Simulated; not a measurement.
# Timings for BSi3NH10: HF and r²SCAN

BSi3NH10 (SMILES B[SiH2][SiH](N)[SiH3]) has 15 atoms, and is taken here as neutral and with spin multiplicity 1. A run at the r²SCAN-D4/def2-SVP level (132 basis functions) finished in 4.5 s, on 2 threads of an Intel Xeon at 2.5 GHz (Skylake/Cascade Lake). Every run below took under ten seconds.

Neighbour distances include: Si–Si 2.31 to 2.36 Å, Si–N 1.74 Å, B–Si 1.93 Å, Si–H 1.46 to 1.48 Å. Single points, computed with an electronic-structure code. Hardware for each run: 2 threads of an Intel Xeon at 2.5 GHz (Skylake/Cascade Lake).

| Method | Basis | Energy (hartree) | HOMO–LUMO gap (eV) | Wall time | Notes |
| --- | --- | --- | --- | --- | --- |
| r²SCAN-D4 | def2-SVP (132 functions) | −953.59275 | 2.94 | 4.5 s | no search from other starts |
| HF | STO-3G (47 functions) | −940.75238 | – | 0.67 s |  |

No cost ratio is given, since the runs differ in settings.

The r²SCAN-D4/def2-SVP run was launched with `dft run input.yaml --threads 2 --pin off --max-ram 5220MiB --events-out events.jsonl --progress --plain --runs-dir runs`.

Times are wall-clock times, each measured once on a host shared with other jobs, which makes it rough. The program was a development build of December 2026, and later builds may differ in speed. Unless noted, its times include a search for a lower state from other starts. The results hold for the settings shown, and need not be converged.
